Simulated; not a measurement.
# Timings for H2SeSO: PBE, CCSD(T) and more

H2SeSO has 5 atoms, and is taken here as neutral and with spin multiplicity 1. A run at the CCSD(T)/def2-TZVPP level (149 basis functions) finished in 38 s, on 2 threads of an Arm Neoverse V1. Every run below took under a minute.

Neighbour distances: Se–S 2.04 Å, O–H 0.96 Å. No bond of normal length joins H2O and SeS, which come within 2.52 Å. Single points, computed with an electronic-structure code. Settings: def2-TZVPP (149 functions). Each run used 2 threads of an Arm Neoverse V1.

| Method | Energy (hartree) | Correlation energy (hartree) | HOMO–LUMO gap (eV) | Wall time | Notes |
| --- | --- | --- | --- | --- | --- |
| PBE-D4 | −2875.58938 | – | – | 2.4 s |  |
| r²SCAN-D4 | −2876.11139 | – | – | 5.0 s |  |
| B3LYP-D4 | −2876.24953 | – | – | 3.7 s |  |
| PBE0-D4 | −2875.68539 | – | 1.77 | 2.8 s |  |
| ωB97M-V | −2876.00468 | – | – | 21 s |  |
| CCSD(T) | −2874.15398 | −0.75202 | – | 38 s | 15 frozen orbitals |

At the same numerical settings on the same kind of machine, r²SCAN-D4 took about 2.1 times as long as PBE-D4, ωB97M-V about 8.7 times and CCSD(T) about 16 times.

The CCSD(T) run was launched with `dft run in.yaml --threads 2 --pin off --events-out ev --progress --plain --max-ram 4352MiB`.

Each time is the wall time of a single run on a shared host, where other jobs can slow it. The times of the program are those of a development build of December 2026. Unless noted, its times include a search for a lower state from other starts. Results belong to these settings; their convergence is not shown here.
